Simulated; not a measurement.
What PBE and CCSD(T) cost for OsH6

OsH6 has 7 atoms, and is taken here with a charge of −4 and with spin multiplicity 3, which need not be its ground state. A run at the CCSD(T)/def2-TZVPPD level (161 basis functions) took 5.7 min, on 4 threads of an Arm Neoverse V2, building on an earlier run. Every run below took under ten minutes.

Neighbour distances: Os–H 1.60 to 1.68 Å. Single points, run with an electronic-structure code. Settings: unrestricted; no search from other starts; core potential; started from an earlier run. Each run used 4 threads of an Arm Neoverse V2.

Method      Basis                        Energy (hartree)  Correlation energy (hartree)  Wall time  Notes
LDA         def2-TZVPD (97 functions)    −93.44604         –                             1.8 s
PBE-D4      def2-TZVPD (97 functions)    −93.74899         –                             4.9 s
r²SCAN-D4   def2-TZVPD (97 functions)    −93.68342         –                             11 s
HF          def2-TZVPD (97 functions)    −92.50712         –                             0.55 s
HSE06-D4    def2-TZVPD (97 functions)    −93.65534         –                             3.0 s
r²SCANh-D4  def2-TZVPD (97 functions)    −93.64860         –                             12 s
ωB97X-V     def2-TZVPD (97 functions)    −93.50432         –                             27 s
MP2         def2-TZVPD (97 functions)    −93.10157         −0.59445                      1.1 s      no frozen orbitals
RPA@PBE     def2-TZVPD (97 functions)    −93.31698         −0.85501                      6.0 s      no frozen orbitals
CCSD(T)     def2-TZVPPD (161 functions)  −93.26006         −0.74705                      5.7 min    no frozen orbitals

No ratio to PBE-D4/def2-TZVPD is drawn for the higher levels, because of different settings or a start from an earlier run. The highest filled level lies above zero in at least one run, where the extra charge is then held only by the finite basis. ⟨S²⟩ of the unrestricted determinant reaches 2.86, against 2.00 for a pure spin state. The T1 diagnostic reaches 0.047, so coupled cluster is less dependable here than usual.

The CCSD(T)/def2-TZVPPD run was launched with:
    dft run in.yaml --threads 4 --pin off --events-out ev --progress --plain --max-ram 3916MiB

Each time is the wall time of a single run on a shared host, where other jobs can slow it. The times of the program are those of a development build of December 2026. Results belong to these settings; their convergence is not shown here.
